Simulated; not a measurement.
# The cost of calculations on BSi3H9

BSi3H9 (SMILES B[SiH]([SiH3])[SiH3]) has 13 atoms, and is taken here as neutral and with spin multiplicity 1. A run at the CCSD(T)/def2-TZVPP level (283 basis functions) needed 1.8 min, on 4 threads of an Arm Neoverse V2. Every run below took under five minutes.

Neighbour distances: Si–Si 2.35 Å, B–Si 1.99 Å, Si–H 1.49 Å, B–H 1.19 to 1.20 Å. Single points, run with an electronic-structure code. Each run used 4 threads of an Arm Neoverse V2.

| Method | Basis | Energy (hartree) | Correlation energy (hartree) | HOMO–LUMO gap (eV) | Dipole (D) | Wall time | Notes |
| --- | --- | --- | --- | --- | --- | --- | --- |
| LDA | def2-TZVPP (283 functions) | −894.86518 | – | 3.26 | – | 1.2 s |  |
| revPBE-D4 | def2-TZVPP (283 functions) | −898.56612 | – | 3.52 | – | 2.0 s |  |
| B97M-V | def2-TZVPP (283 functions) | −898.51913 | – | 3.96 | – | 9.5 s |  |
| r²SCAN-D4 | def2-TZVPP (283 functions) | −898.62469 | – | 3.98 | 0.09 | 4.5 s | also forces |
| HSE06-D4 | def2-TZVPP (283 functions) | −898.30049 | – | 4.71 | – | 3.3 s |  |
| PBE0-D4 | def2-TZVPP (283 functions) | −898.32408 | – | 5.48 | – | 3.2 s |  |
| r²SCANh-D4 | def2-TZVPP (283 functions) | −898.62051 | – | 4.71 | – | 4.7 s |  |
| PBE-QIDH | def2-TZVPP (283 functions) | −898.05205 | – | – | – | 5.5 s | 16 frozen orbitals |
| MP2 | def2-QZVPP (537 functions) | −897.26487 | −0.51785 | – | – | 20 s | 16 frozen orbitals |
| RPA@PBE | def2-TZVPP (283 functions) | −897.64488 | −0.98805 | – | – | 6.0 s | 16 frozen orbitals |
| CCSD(T) | def2-TZVPP (283 functions) | −897.30451 | −0.58534 | – | – | 1.8 min | 16 frozen orbitals |

With matching settings and hardware, PBE-QIDH/def2-TZVPP took about 4.6 times as long as LDA/def2-TZVPP, RPA@PBE/def2-TZVPP about 5.0 times and CCSD(T)/def2-TZVPP about 90 times. No ratio to LDA/def2-TZVPP is drawn for r²SCAN-D4/def2-TZVPP or MP2/def2-QZVPP, since the runs differ in settings.

The CCSD(T)/def2-TZVPP run was launched with `dft run in.yaml --threads 4 --pin off --events-out ev --progress --plain --max-ram 10444MiB`.

Times are wall-clock times, each measured once on a shared host, where other jobs can slow it. The program was a development build of December 2026, and later builds may differ in speed. Unless noted, its times include a search for a lower state from other starts. The results hold for the settings shown, and need not be converged.
